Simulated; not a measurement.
# Timings for C3H3FNa: HF and r²SCAN

C3H3FNa has 8 atoms, and is taken here with a charge of +1 and with spin multiplicity 1. A run at the r²SCAN-D4/def2-SVP level (86 basis functions) took 2.4 s, on 1 thread of an Arm Neoverse V1. Every run below took under ten seconds.

Neighbour distances: Na–C 2.98 Å, C–F 1.33 Å, C–C 1.30 to 1.31 Å, C–H 1.08 to 1.09 Å. Single points, computed with an electronic-structure code. Hardware for each run: 1 thread of an Arm Neoverse V1.

| Method | Basis | Energy (hartree) | Wall time | Notes |
| --- | --- | --- | --- | --- |
| r²SCAN-D4 | def2-SVP (86 functions) | −377.61191 | 2.4 s | no search from other starts |
| HF | STO-3G (32 functions) | −371.66208 | 0.16 s |  |

No cost ratio is given, since the runs differ in settings.

The r²SCAN-D4/def2-SVP run was launched with `dft run input.yaml --threads 1 --pin off --max-ram 2610MiB --events-out events.jsonl --progress --plain --runs-dir runs`.

Each time is the wall time of a single run on a shared host, where other jobs can slow it. The program was a development build of December 2026, and later builds may differ in speed. Unless noted, its times include a search for a lower state from other starts. The results hold for the settings shown, and need not be converged.
